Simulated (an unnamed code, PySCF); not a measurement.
# AgH2OBr: results and run times by method

AgH2OBr (SMILES [OH2+][Ag-][Br]) has 5 atoms, and is taken here as neutral and with spin multiplicity 1. A run at the CCSD(T)/def2-SVP level (87 basis functions) finished in 53 s in PySCF, on 1 thread of an Intel Xeon at 2.7 GHz.

Neighbour distances: Ag–Br 2.39 Å, Ag–O 2.23 Å, O–H 0.96 Å. Single points, run with PySCF 2.14.0.

| Method | Basis | Energy (hartree) | Correlation energy (hartree) | HOMO–LUMO gap (eV) | Dipole (D) | Wall time | Hardware | Notes |
| --- | --- | --- | --- | --- | --- | --- | --- | --- |
| BLYP | 3-21G (71 functions) | −7813.80667 | – | 2.61 | 8.70 | 19 s | 1 thread, Intel Xeon at 2.7 GHz | also forces |
| r²SCAN | ANO-RCC-VDZP (94 functions) | −7998.17374 | – | 3.50 | 8.62 | 52 s | 1 thread, Arm Neoverse V1 | sfX2C |
| HF | def2-SVP (87 functions) | −2794.22375 | – | 10.14 | 9.86 | 7.8 s | 1 thread, Intel Xeon at 2.7 GHz | core potential; also forces |
| PBE0 | def2-SVP (87 functions) | −2796.84842 | – | 5.00 | 8.79 | 26 s | 1 thread, Intel Xeon at 2.7 GHz | core potential; also forces |
| TPSSh | def2-SVP (87 functions) | −2797.08871 | – | 4.02 | 8.69 | 38 s | 1 thread, Intel Xeon at 2.7 GHz | core potential; also forces |
| CCSD(T) | def2-SVP (87 functions) | −2795.01033 | −0.78658 | – | – | 53 s | 1 thread, Intel Xeon at 2.7 GHz | 10 frozen orbitals; core potential |

With matching settings and hardware, PBE0/def2-SVP took about 3.4 times as long as HF/def2-SVP. No ratio to HF/def2-SVP is drawn for CCSD(T)/def2-SVP, since the runs differ in settings.

The geometry is the same as above. Single points, computed with the unnamed code. Settings: def2-SVPD (114 functions); core potential. Each one ran with 1 thread of an Arm Neoverse V1.

| Method | Energy (hartree) | Correlation energy (hartree) | HOMO–LUMO gap (eV) | Notes |
| --- | --- | --- | --- | --- |
| PBE | −2796.78970 | – | 2.94 |  |
| HF | −2794.23600 | – | 9.72 |  |
| MP2 | −2795.04230 | −0.80631 | – | 10 frozen orbitals |

The CCSD(T)/def2-SVP run was launched with `OMP_NUM_THREADS=1 python run.py`.

Times are wall-clock times, each measured once on a host shared with other jobs, which makes it rough. The unnamed code was a development build of December 2026. Results belong to these settings; their convergence is not shown here.
